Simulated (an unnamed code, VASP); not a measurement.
What HSE06 cost for Mg4Al4As4Se4

The system is an interface cell of composition Mg4Al4As4Se4. A run at the HSE06 level (16 atoms, 4×4×2 k mesh) needed 6.5 min in the unnamed code, on 4 threads of an Arm Neoverse V1.

Cell: 16 atoms, edges of 4.198, 5.937 and 16.288 Å, angles of 90°. Single points with fields on a grid, run with the unnamed code. Settings: no spin polarisation. Each one ran with 4 threads of an Arm Neoverse V1.

Method  Basis                         k mesh  Gap (eV)  Largest force (eV/Å)  Wall time  Notes
r²SCAN  PAW (an earlier set), 500 eV  6×4×2   2.19      0.039                 73 s       also forces
HSE06   PAW (an earlier set), 420 eV  4×4×2   2.43      –                     6.5 min

No ratio is drawn from the two times, since the runs differ in settings.

The cell is the same as above. Single points with forces and stress, computed with VASP 6.6.1. Settings: a 6×4×2 k mesh; no spin polarisation.

Method  Basis                         Gap (eV)  Largest force (eV/Å)
PBEsol  PAW (Al, As, Mg, Se), 520 eV  1.52      0.014
r²SCAN  PAW (Al, As, Mg, Se), 580 eV  2.18      0.037

The HSE06 run was launched with:
    dft run input.yaml --threads 4 --pin off --max-ram 10240MiB --backend cpu --events-out ev --progress --plain --runs-dir out

Times are wall-clock times, each measured once on a shared host, where other jobs can slow it. The times of the unnamed code are those of a development build of December 2026. Gaps lie between the cell's highest filled and lowest empty level on the k mesh. The results hold for the settings shown, and need not be converged.
